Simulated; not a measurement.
# The cost of calculations on C12H8N2Ru

C12H8N2Ru has 23 atoms, and is taken here as neutral and with spin multiplicity 3, which need not be its ground state. A run at the MP2/def2-SVP level (267 basis functions) finished in 40 s, on 4 threads of an Arm Neoverse V1, building on an earlier run. Every run below took under a minute.

Neighbour distances: Ru–C 2.19 to 2.50 Å, C–N 1.18 Å, C–C 1.41 to 1.45 Å, C–H 1.10 Å. Single points, computed with an electronic-structure code. Settings: unrestricted; no search from other starts. Each run used 4 threads of an Arm Neoverse V1.
- PBE-D4 (def2-SVP, 267 functions; core potential; started from an earlier run): 18 s; energy −665.38135 hartree
- r²SCAN-D4 (def2-SVP, 267 functions; core potential; started from an earlier run): 42 s; energy −665.74453 hartree
- HF (STO-3G, 105 functions): 6.0 s; energy −4958.70117 hartree
- PBE0-D4 (def2-SVP, 267 functions; core potential; started from an earlier run): 33 s; energy −665.36471 hartree
- MP2 (def2-SVP, 267 functions; 14 frozen orbitals; core potential; started from an earlier run): 40 s; energy −663.84004 hartree, correlation energy −2.26155 hartree

No ratio to PBE-D4/def2-SVP is drawn for r²SCAN-D4/def2-SVP, PBE0-D4/def2-SVP or MP2/def2-SVP, because of a start from an earlier run. ⟨S²⟩ of the unrestricted determinant reaches 3.08, against 2.00 for a pure spin state.

The MP2/def2-SVP run was launched with `dft run in.yaml --threads 4 --pin off --events-out ev --progress --plain --max-ram 6963MiB`.

Each time is the wall time of a single run on a host shared with other jobs, which makes it rough. The program was a development build of December 2026, and later builds may differ in speed. Results belong to these settings; their convergence is not shown here.
